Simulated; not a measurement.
# The cost of calculations on SnI3F

SnI3F has 5 atoms, and is taken here with a charge of +1 and with spin multiplicity 2. A run at the PBE0/def2-SVPD level (160 basis functions) took 76 s, on 2 threads of an Arm Neoverse V1.

Neighbour distances: Sn–I 2.66 Å, Sn–F 1.93 Å. Single point, run with an electronic-structure code. Settings: def2-SVPD (160 functions); unrestricted; core potential. PBE0 took 76 s on 2 threads of an Arm Neoverse V1. Result: energy −1206.93532 hartree.

Another geometry was used too. Neighbour distances: Sn–I 2.44 to 2.61 Å, Sn–F 1.97 Å. The geometry need not be a minimum. Single point, run with an electronic-structure code. Settings: def2-SVPD (160 functions); unrestricted; core potential. B3LYP5 took 30 s on 4 threads of an Arm Neoverse V2. Result: energy −1206.91310 hartree.

The PBE0 run was launched with `dft run input.yaml --threads 2 --pin off --max-ram 5220MiB --events-out events.jsonl --progress --plain --runs-dir runs`.

Times are wall-clock times, each measured once on a host shared with other jobs, which makes it rough. The times of the program are those of a development build of December 2026. Unless noted, its times include a search for a lower state from other starts. The results hold for the settings shown, and need not be converged.
